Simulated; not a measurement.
# C6H4CoO8 at 8 levels of theory: results, times and hardware

C6H4CoO8 has 19 atoms, and is taken here with a charge of −2 and with spin multiplicity 2. A run at the RPA@PBE/def2-TZVP level (503 basis functions) finished in 12 s, on one NVIDIA H100 GPU and 2 threads of an AMD EPYC 7R13 (Zen 3), building on an earlier run. Every run below took under a minute.

Neighbour distances: Co–O 1.89 to 1.91 Å, C–O 1.23 to 1.29 Å, C–C 1.53 to 1.54 Å, C–H 1.10 to 1.11 Å. Single points, computed with an electronic-structure code. Settings: unrestricted. Each run used one NVIDIA H100 GPU and 2 threads of an AMD EPYC 7R13 (Zen 3).

| Method | Basis | Energy (hartree) | Correlation energy (hartree) | Wall time | Notes |
| --- | --- | --- | --- | --- | --- |
| BLYP-D4 | def2-TZVP (503 functions) | −2216.20400 | – | 8.5 s | no search from other starts; density fitting; started from an earlier run |
| PBE-D4 | def2-TZVP (503 functions) | −2215.12634 | – | 6.5 s | no search from other starts; density fitting; started from an earlier run |
| r²SCAN-D4 | def2-TZVP (503 functions) | −2215.81006 | – | 26 s | no search from other starts; density fitting; started from an earlier run; also forces |
| PBE0-D3(BJ)-ATM | cc-pVTZ (544 functions) | −2215.07609 | – | 46 s | density fitting; also forces |
| ωB97M-V | def2-TZVP (503 functions) | −2215.91282 | – | 34 s | no search from other starts; density fitting; started from an earlier run |
| PBE-QIDH | def2-TZVP (503 functions) | −2214.74472 | – | 14 s | 19 frozen orbitals; no search from other starts; density fitting; started from an earlier run |
| MP2 | def2-TZVP (503 functions) | −2213.64626 | −3.29473 | 12 s | 19 frozen orbitals; no search from other starts; started from an earlier run |
| RPA@PBE | def2-TZVP (503 functions) | −2215.06236 | −5.06398 | 12 s | 19 frozen orbitals; no search from other starts; started from an earlier run |

No ratio to PBE-D4/def2-TZVP is drawn for the higher levels, because of different settings or a start from an earlier run. The highest filled level lies above zero in at least one run, where the extra charge is then held only by the finite basis. ⟨S²⟩ of the unrestricted determinant reaches 1.29, against 0.75 for a pure spin state.

The RPA@PBE/def2-TZVP run was launched with `dft run in.yaml --threads 2 --pin off --events-out ev --progress --plain --max-ram 32768MiB --backend cuda --devices 0, --max-vram 18GiB`.

Each time is the wall time of a single run on a host shared with other jobs, which makes it rough. Other jobs may have used the GPU too. The program was a development build of December 2026, and later builds may differ in speed. Unless noted, its times include a search for a lower state from other starts. The results hold for the settings shown, and need not be converged.
